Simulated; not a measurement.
What r²SCAN and r²SCAN50 cost for Si2NH4F3

Si2NH4F3 (SMILES F[SiH2]N[SiH](F)F) has 10 atoms, and is taken here as neutral and with spin multiplicity 3, which need not be its ground state. A run at the r²SCAN50-D3(BJ)/cc-pVTZ-DK level (244 basis functions) took 24 s, on 4 threads of an Arm Neoverse V1. Every run below took under a minute.

Neighbour distances: Si–F 1.59 to 1.60 Å, Si–N 1.70 to 1.72 Å, Si–H 1.47 to 1.48 Å, N–H 1.01 Å. Single point, run with an electronic-structure code. Settings: cc-pVTZ-DK (244 functions); unrestricted. r²SCAN50-D3(BJ) took 24 s on 4 threads of an Arm Neoverse V1. Result: energy −937.02572 hartree.

Another geometry was used too. Neighbour distances: Si–F 1.59 to 1.61 Å, Si–N 1.71 to 1.73 Å, Si–H 1.44 to 1.45 Å, N–H 1.01 Å. Single point, computed with an electronic-structure code. Settings: def2-SVP (112 functions); unrestricted; no search from other starts. r²SCAN-D4 took 2.5 s on 2 threads of an Intel Xeon 6975P-C (Granite Rapids). Result: energy −934.99492 hartree.

The r²SCAN50-D3(BJ)/cc-pVTZ-DK run was launched with:
    dft run in.yaml --threads 4 --pin off --events-out ev --progress --plain --max-ram 10444MiB

Each time is the wall time of a single run on a host shared with other jobs, which makes it rough. The times of the program are those of a development build of December 2026. Unless noted, its times include a search for a lower state from other starts. The results hold for the settings shown, and need not be converged.
